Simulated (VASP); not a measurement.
# How long does r²SCAN take for HoO?

The system is a crystal of composition HoO. A run at the r²SCAN+U level (2 atoms, 7×7×7 k mesh) finished in 3.7 min in VASP, with 1 MPI rank on an Intel Xeon. Every run below took under ten minutes.

Cell: 2 atoms, space group F-43m, edges of 3.555 Å, angles of 60°, 15.89 Å³ per atom. Single points with populations, run with VASP 6.6.1. Settings: spin-polarised. Each one ran with 1 MPI rank on an Intel Xeon.
- PBE (plane waves to 600 eV with PAW (Ho, O); 9×9×9 mesh): 5.0 min; no gap, pressure 20.2 GPa, net moment 3.03 μB
- r²SCAN+U (plane waves to 800 eV with PAW (Ho, O); 7×7×7 mesh; U = 3 eV on Ho; also fields on a grid): 3.7 min; no gap, pressure 18.0 GPa, net moment 3.01 μB

No ratio is drawn from the two times, since the runs differ in settings. The time of r²SCAN+U includes a first step with PBE, which took 74 s.

Each step of the r²SCAN+U run was launched with `mpirun -np 1 vasp_std > vasp.out`.

Each time is the wall time of a single run on a shared host, where other jobs can slow it. Some runs may not have reached the lowest state. The results hold for the settings shown, and need not be converged.
